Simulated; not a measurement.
C5H10Ge: results and run times by method

C5H10Ge (SMILES CC=CC=[CH][GeH3]) has 16 atoms, and is taken here as neutral and with spin multiplicity 1. A run at the CCSD(T)/def2-SVP level (152 basis functions) took 2.0 min, on 2 threads of an Intel Xeon at 2.5 GHz (Skylake/Cascade Lake).

Neighbour distances: Ge–C 1.94 Å, C–C 1.35 to 1.50 Å, Ge–H 1.54 to 1.55 Å, C–H 1.10 Å. Single points, computed with an electronic-structure code. Hardware for each run: 2 threads of an Intel Xeon at 2.5 GHz (Skylake/Cascade Lake).

Method   Basis                       Energy (hartree)  Correlation energy (hartree)  Wall time  Notes
MP2      def2-TZVPP (343 functions)  −2271.64250       −1.08401                      41 s       14 frozen orbitals
CCSD(T)  def2-SVP (152 functions)    −2271.09105       −1.00854                      2.0 min    14 frozen orbitals

No ratio is drawn from the two times, since the runs differ in settings.

Another geometry was used too. Neighbour distances: Ge–C 1.94 Å, C–C 1.33 to 1.49 Å, Ge–H 1.49 to 1.50 Å, C–H 1.08 to 1.09 Å. Single point, computed with an electronic-structure code. Settings: def2-SVP (152 functions); no search from other starts. r²SCAN-D4 took 6.0 s on 2 threads of an Intel Xeon at 2.5 GHz (Skylake/Cascade Lake). Result: energy −2272.96625 hartree, HOMO–LUMO gap 3.97 eV.

The CCSD(T)/def2-SVP run was launched with:
    dft run input.yaml --threads 2 --pin off --max-ram 5220MiB --events-out events.jsonl --progress --plain --runs-dir runs

Each time is the wall time of a single run on a host shared with other jobs, which makes it rough. The times of the program are those of a development build of December 2026. Unless noted, its times include a search for a lower state from other starts. The results hold for the settings shown, and need not be converged.
